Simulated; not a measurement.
# Timings for CH5GaSi2: HF and r²SCAN

CH5GaSi2 (SMILES C[Si]1=[SiH][GaH]1) has 9 atoms, and is taken here as neutral and with spin multiplicity 1. A run at the r²SCAN-D4/def2-SVP level (107 basis functions) finished in 1.4 s, on 2 threads of an Intel Xeon Platinum 8488C (Sapphire Rapids). Every run below took under ten seconds.

Neighbour distances include: Ga–Si 2.50 to 2.76 Å, Si–Si 2.43 Å, Si–C 1.95 Å, Ga–H 1.87 Å. Single points, computed with an electronic-structure code. Hardware for each run: 2 threads of an Intel Xeon Platinum 8488C (Sapphire Rapids).

| Method | Basis | Energy (hartree) | HOMO–LUMO gap (eV) | Wall time | Notes |
| --- | --- | --- | --- | --- | --- |
| r²SCAN-D4 | def2-SVP (107 functions) | −2544.29670 | 0.84 | 1.4 s | no search from other starts |
| HF | STO-3G (46 functions) | −2512.17824 | – | 0.70 s |  |

No cost ratio is given, since the runs differ in settings.

The r²SCAN-D4/def2-SVP run was launched with `dft run input.yaml --threads 2 --pin off --max-ram 4350MiB --events-out events.jsonl --progress --plain --runs-dir runs`.

Times are wall-clock times, each measured once on a shared host, where other jobs can slow it. The program was a development build of December 2026, and later builds may differ in speed. Unless noted, its times include a search for a lower state from other starts. The results hold for the settings shown, and need not be converged.
